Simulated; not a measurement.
What PBE and CCSDTQ cost for GaGeH2

GaGeH2 has 4 atoms, and is taken here as neutral and with spin multiplicity 4, which need not be its ground state. A run at the CCSDTQ/cc-pVDZ level (64 basis functions) needed 60 s, on one NVIDIA H100 GPU and 2 threads of an AMD EPYC 7R13 (Zen 3). Every run below took under five minutes.

Neighbour distances: Ga–Ge 2.38 Å, Ge–H 1.54 Å. Single points, run with an electronic-structure code. Settings: cc-pVDZ (64 functions).

Method    Energy (hartree)  Correlation energy (hartree)  Wall time  Hardware                                            Notes
PBE       −4002.27428       –                             3.3 s      1 thread, AMD EPYC 7R13 (Zen 3)                     unrestricted
r²SCAN    −4002.86246       –                             8.0 s      1 thread, AMD EPYC 7R13 (Zen 3)                     unrestricted
HF        −3999.64009       –                             3.0 s      1 thread, AMD EPYC 7R13 (Zen 3)                     unrestricted
HSE06     −4002.37142       –                             6.0 s      1 thread, AMD EPYC 7R13 (Zen 3)                     unrestricted
PBE0      −4002.37107       –                             3.3 s      1 thread, AMD EPYC 7R13 (Zen 3)                     unrestricted
ωB97M-V   −4002.65445       –                             13 s       1 thread, AMD EPYC 7R13 (Zen 3)                     unrestricted
B2PLYP    −4002.04294       –                             3.7 s      1 thread, AMD EPYC 7R13 (Zen 3)                     28 frozen orbitals; unrestricted
RPA@PBE   −3999.85088       −0.25305                      4.9 s      1 thread, AMD EPYC 7R13 (Zen 3)                     28 frozen orbitals; unrestricted
CCSD(T)   −3999.78508       −0.14499                      8.0 s      1 thread, AMD EPYC 7R13 (Zen 3)                     28 frozen orbitals; unrestricted
CCSDT(Q)  −3999.78650       −0.14641                      19 s       1 thread, AMD EPYC 7R13 (Zen 3)                     28 frozen orbitals; unrestricted
CCSDTQ    −3999.78588       −0.15044                      60 s       1 × NVIDIA H100 + 2 threads, AMD EPYC 7R13 (Zen 3)  28 frozen orbitals; restricted open-shell

No ratio to PBE is drawn for the higher levels, because of different hardware or settings or searches for a lower state. CCSDT(Q) lies 1.42 millihartree below CCSD(T).

The CCSDTQ run was launched with:
    dft run in.yaml --threads 2 --pin off --events-out ev --progress --plain --max-ram 16896MiB --backend cuda --devices 0, --max-vram 18GiB

Each time is the wall time of a single run on a host shared with other jobs, which makes it rough. Other jobs may have used the GPU too. The times of the program are those of a development build of December 2026. Unless noted, its times include a search for a lower state from other starts. Results belong to these settings; their convergence is not shown here.
